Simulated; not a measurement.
# How long does HSE06 take for ZnGa47O71?

The system is a supercell of composition ZnGa47O71 with a charge of +1 per cell. A run at the HSE06 level (119 atoms, 1×1×1 shifted k mesh) needed 54 s, on one NVIDIA GB200 GPU and 8 threads of an Arm Neoverse V2.

Cell: 119 atoms, edges of 12.277, 9.142 and 11.621 Å, angles of 90°, 103.7° and 90°, 10.65 Å³ per atom. Single point with forces, populations and analysis of states, computed with an electronic-structure code. Settings: plane waves to 420 eV with PAW; a 1×1×1 shifted k mesh; no spin polarisation; symmetry off. HSE06 took 54 s on one NVIDIA GB200 GPU and 8 threads of an Arm Neoverse V2. Result: gap 4.64 eV, largest force 0.208 eV/Å.

Starting cell: 119 atoms, edges of 12.277, 9.142 and 11.621 Å, angles of 90°, 103.7° and 90°, 10.65 Å³ per atom. Its atoms' positions may differ from those above. Relaxation of the atoms, computed with an electronic-structure code. Further output: populations. Settings: plane waves to 420 eV with PAW; a 1×1×1 shifted k mesh; no spin polarisation; symmetry off. PBEsol took 9.4 s on one NVIDIA GB200 GPU and 8 threads of an Arm Neoverse V2. Result: gap 2.85 eV.

The HSE06 run was launched with `dft run in.yaml --threads 8 --pin off --max-ram 118750MiB --runs-dir r --events-out ev --progress --plain --backend cuda --devices 0, --max-vram 170GiB`.

Each time is the wall time of a single run on a host shared with other jobs, which makes it rough. Other jobs may have used the GPU too. The program was a development build of December 2026, and later builds may differ in speed. Gaps lie between the cell's highest filled and lowest empty level on the k mesh. Results belong to these settings; their convergence is not shown here.
